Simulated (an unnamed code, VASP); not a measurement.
CuCdCl3: PBEsol and r²SCAN

The system is a crystal of composition CuCdCl3. A relaxation of cell and atoms at the r²SCAN+rVV10 level (5 atoms, 6×6×6 k mesh) took 30 s in the unnamed code, on 2 threads of an Arm Neoverse V2.

Starting cell: 5 atoms, space group Pm-3m, edges of 4.665 Å, angles of 90°, 20.31 Å³ per atom. Relaxation of cell and atoms, run with the unnamed code. Settings: plane waves to 500 eV with PAW; a 6×6×6 k mesh; no spin polarisation. r²SCAN+rVV10 took 30 s on 2 threads of an Arm Neoverse V2. Result: relaxed volume 20.64 Å³/atom, no gap.

The cell is the same as at the start above. Single point, run with VASP 6.6.1. Settings: plane waves to 600 eV with PAW (Cd, Cl, Cu); a 4×4×4 k mesh; no spin polarisation; PBEsol with 1 MPI rank on an AMD EPYC (Zen 5). Result: no gap, pressure 0.1 GPa.

The r²SCAN+rVV10 run was launched with:
    dft run input.yaml --threads 2 --pin off --max-ram 2211MiB --backend cpu --events-out ev --progress --plain --runs-dir out

Times are wall-clock times, each measured once on a host shared with other jobs, which makes it rough. The unnamed code was a development build of December 2026, and later builds may differ in speed. Results belong to these settings; their convergence is not shown here.
